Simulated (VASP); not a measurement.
Timings for AcSe: PBE, HSE06 and more

The system is a crystal of composition AcSe. A run at the HSE06 level (2 atoms, 6×6×6 k mesh) took 65 min in VASP, with 1 MPI rank on an Intel Xeon.

Cell: 2 atoms, space group F-43m, edges of 4.967 Å, angles of 60°, 43.34 Å³ per atom. Single points, computed with VASP 6.6.1. Settings: no spin polarisation.

Method  Basis                 k mesh  Gap (eV)  Pressure (GPa)  Wall time  Hardware                      Notes
PBE     PAW (Ac, Se), 500 eV  6×6×6   none      0.0             22 s       1 MPI rank, AMD EPYC (Zen 5)
r²SCAN  PAW (Ac, Se), 800 eV  8×8×8   none      −0.1            5.6 min    1 MPI rank, AMD EPYC (Zen 5)  also fields on a grid
HSE06   PAW (Ac, Se), 400 eV  6×6×6   none      −0.4            65 min     1 MPI rank, Intel Xeon

No ratio to PBE is drawn for r²SCAN or HSE06, since the runs differ in hardware or settings. The times of r²SCAN and HSE06 include a first step with PBE, which took 72 s and 12 s.

Each step of the HSE06 run was launched with:
    mpirun -np 1 vasp_std > vasp.out

Times are wall-clock times, each measured once on a host shared with other jobs, which makes it rough. Results belong to these settings; their convergence is not shown here.
